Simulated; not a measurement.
# Timings for C7H8AgN: PBE, RPA@PBE and more

C7H8AgN has 17 atoms, and is taken here as neutral and with spin multiplicity 1. A run at the RPA@PBE/def2-TZVP level (336 basis functions) took 12 s, on 4 threads of an Intel Xeon Platinum 8488C (Sapphire Rapids), building on an earlier run.

Neighbour distances: Ag–C 1.96 to 2.50 Å, C–N 1.18 to 1.41 Å, C–C 1.43 Å, C–H 1.10 to 1.11 Å. Single points, computed with an electronic-structure code. Settings: def2-TZVP (336 functions); no search from other starts; core potential; started from an earlier run. Hardware for each run: 4 threads of an Intel Xeon Platinum 8488C (Sapphire Rapids).

| Method | Energy (hartree) | Correlation energy (hartree) | HOMO–LUMO gap (eV) | Dipole (D) | Wall time | Notes |
| --- | --- | --- | --- | --- | --- | --- |
| PBE-D4 | −472.98405 | – | 3.00 | 6.89 | 4.9 s | also forces |
| B97M-V | −473.36446 | – | 3.27 | – | 13 s |  |
| r²SCAN-D4 | −473.23865 | – | 3.27 | – | 6.5 s |  |
| BHLYP-D4 | −473.07228 | – | 6.25 | – | 6.5 s |  |
| CAM-B3LYP-D4 | −473.16336 | – | 6.76 | – | 7.5 s |  |
| PBE0-D4 | −472.98333 | – | 4.66 | – | 6.5 s |  |
| MP2 | −472.17200 | −1.83683 | – | – | 7.5 s | 8 frozen orbitals |
| RPA@PBE | −472.97127 | −2.73895 | – | – | 12 s | 8 frozen orbitals |

No ratio to PBE-D4 is drawn for the higher levels, since the runs differ in settings.

The RPA@PBE run was launched with `dft run in.yaml --threads 4 --pin off --events-out ev --progress --plain --max-ram 4787MiB`.

Each time is the wall time of a single run on a host shared with other jobs, which makes it rough. The program was a development build of December 2026, and later builds may differ in speed. The results hold for the settings shown, and need not be converged.
